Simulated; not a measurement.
# What r²SCAN and HSE06 cost for FeSi24

The system is a supercell of composition FeSi24. A run at the HSE06 level (25 atoms, 1×1×1 shifted k mesh) finished in 18 s, on one NVIDIA H100 GPU and 5 threads of an AMD EPYC 7R13 (Zen 3).

Cell: 25 atoms, edges of 7.683, 7.683 and 11.525 Å, angles of 60°, 19.24 Å³ per atom. Single points with forces, populations and analysis of states, computed with an electronic-structure code. Settings: a 1×1×1 shifted k mesh; spin-polarised; symmetry off.
- r²SCAN (plane waves to 500 eV with PAW): 28 s on 5 threads of an AMD EPYC 7R13 (Zen 3); gap 0.76 eV, largest force 0.241 eV/Å, net moment 2.00 μB
- HSE06 (plane waves to 420 eV with PAW): 18 s on one NVIDIA H100 GPU and 5 threads of an AMD EPYC 7R13 (Zen 3); largest force 0.314 eV/Å

No ratio is drawn from the two times, since the runs differ in hardware and settings. At one k point in this cell, the results of HSE06 may be off.

The HSE06 run was launched with `dft run in.yaml --threads 5 --pin off --max-ram 38950MiB --runs-dir r --events-out ev --progress --plain --backend cuda --devices 0, --max-vram 37GiB`.

Each time is the wall time of a single run on a host shared with other jobs, which makes it rough. Other jobs may have used the GPU too. The program was a development build of December 2026, and later builds may differ in speed. With spin, its times can include a search for a lower state. Gaps lie between the cell's highest filled and lowest empty level on the k mesh. The 1×1×1 mesh is coarse, and a denser one would cost more. Results belong to these settings; their convergence is not shown here.
